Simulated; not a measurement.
GaGeHOF: results and run times by method

GaGeHOF (SMILES [F][GaH][O][Ge]) has 5 atoms, and is taken here as neutral and with spin multiplicity 2. A run at the r²SCAN-D4/def2-SVP level (97 basis functions) finished in 1.6 s, on 2 threads of an Intel Xeon 6975P-C (Granite Rapids). Every run below took under ten seconds.

Neighbour distances: Ga–F 1.81 Å, Ge–O 1.60 Å, Ga–O 2.18 Å, Ga–H 1.71 Å. Single points, run with an electronic-structure code. Settings: unrestricted. Each run used 2 threads of an Intel Xeon 6975P-C (Granite Rapids).

Method     Basis                    Energy (hartree)  Wall time  Notes
r²SCAN-D4  def2-SVP (97 functions)  −4176.80414       1.6 s      no search from other starts
HF         STO-3G (47 functions)    −4125.17168       4.2 s

No ratio is drawn from the two times, since the runs differ in settings.

The r²SCAN-D4/def2-SVP run was launched with:
    dft run input.yaml --threads 2 --pin off --max-ram 4350MiB --events-out events.jsonl --progress --plain --runs-dir runs

Times are wall-clock times, each measured once on a shared host, where other jobs can slow it. The program was a development build of December 2026, and later builds may differ in speed. Unless noted, its times include a search for a lower state from other starts. The results hold for the settings shown, and need not be converged.
